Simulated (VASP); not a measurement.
# URu3: results and run times by method

The system is a crystal of composition URu3. A run at the r²SCAN level (4 atoms, 10×10×10 k mesh) finished in 10 min in VASP, with 4 MPI ranks on an Intel Xeon Platinum 8559C (Emerald Rapids).

Cell: 4 atoms, space group Pm-3m, edges of 3.990 Å, angles of 90°, 15.88 Å³ per atom. Single points with populations, computed with VASP 6.6.1. Settings: spin-polarised.

| Method | Basis | k mesh | Gap (eV) | Pressure (GPa) | Wall time | Hardware | Notes |
| --- | --- | --- | --- | --- | --- | --- | --- |
| PBE | PAW (Ru_pv, U), 500 eV | 12×12×12 | none | 0.0 | 5.0 min | 1 MPI rank, Intel Xeon Platinum 8559C (Emerald Rapids) |  |
| r²SCAN | PAW (Ru_pv, U), 800 eV | 10×10×10 | none | −3.9 | 10 min | 4 MPI ranks, Intel Xeon Platinum 8559C (Emerald Rapids) | also fields on a grid |

No cost ratio is given, since the runs differ in hardware and settings. The time of r²SCAN includes a first step with PBE, which took 2.8 min.

Each step of the r²SCAN run was launched with `mpirun -np 4 vasp_std > vasp.out`.

Each time is the wall time of a single run on a shared host, where other jobs can slow it. Some runs may not have reached the lowest state. The results hold for the settings shown, and need not be converged.
